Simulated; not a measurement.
# How long does r²SCAN take for C2H8SiSn?

C2H8SiSn (SMILES C[CH2][Sn][SiH3]) has 12 atoms, and is taken here as neutral and with spin multiplicity 1. A run at the r²SCAN-D4/def2-SVP level (112 basis functions) finished in 2.7 s, on 2 threads of an Arm Neoverse V2. Every run below took under ten seconds.

Neighbour distances include: Sn–Si 2.61 Å, Sn–C 2.28 Å, C–C 1.53 Å, Si–H 1.47 to 1.48 Å. Single points, computed with an electronic-structure code. Hardware for each run: 2 threads of an Arm Neoverse V2.
- r²SCAN-D4 (def2-SVP, 112 functions; no search from other starts; core potential): 2.7 s; energy −584.62983 hartree
- HF (STO-3G, 54 functions): 0.46 s; energy −6328.34355 hartree

No cost ratio is given, since the runs differ in settings.

The r²SCAN-D4/def2-SVP run was launched with `dft run input.yaml --threads 2 --pin off --max-ram 4350MiB --events-out events.jsonl --progress --plain --runs-dir runs`.

Times are wall-clock times, each measured once on a host shared with other jobs, which makes it rough. The times of the program are those of a development build of December 2026. Unless noted, its times include a search for a lower state from other starts. Results belong to these settings; their convergence is not shown here.
